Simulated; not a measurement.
# Timings for HfO2: PBE, HSE06 and more

The system is a periodic cell of composition HfO2. A run at the HSE06 level (96 atoms, 1×1×1 k mesh) took 82 s, on one NVIDIA H100 GPU and 5 threads of an AMD EPYC 7R13 (Zen 3).

Cell: 96 atoms, space group P4_2/nmc, edges of 10.196, 10.196 and 10.529 Å, angles of 90°, 11.40 Å³ per atom. Single points with forces, run with an electronic-structure code. Settings: a 1×1×1 k mesh; no spin polarisation. Each run used one NVIDIA H100 GPU and 5 threads of an AMD EPYC 7R13 (Zen 3).
- PBE (plane waves to 420 eV with PAW (an earlier set)): 4.4 s; gap 4.66 eV, largest force 0.052 eV/Å
- r²SCAN (plane waves to 500 eV with PAW (an earlier set); also stress): 6.7 s; gap 5.19 eV, pressure −5.7 GPa, largest force 0.127 eV/Å
- HSE06 (plane waves to 420 eV with PAW (an earlier set); also stress): 82 s; gap 6.31 eV, pressure −5.7 GPa, largest force 0.085 eV/Å

No ratio to PBE is drawn for r²SCAN or HSE06, since the runs differ in settings. From PBE to HSE06 the gap goes from 4.66 to 6.31 eV.

Each time is the wall time of a single run on a host shared with other jobs, which makes it rough. Other jobs may have used the GPU too. The times of the program are those of a development build of December 2026. Gaps are read on the k mesh, which can miss the band edges. The results hold for the settings shown, and need not be converged.
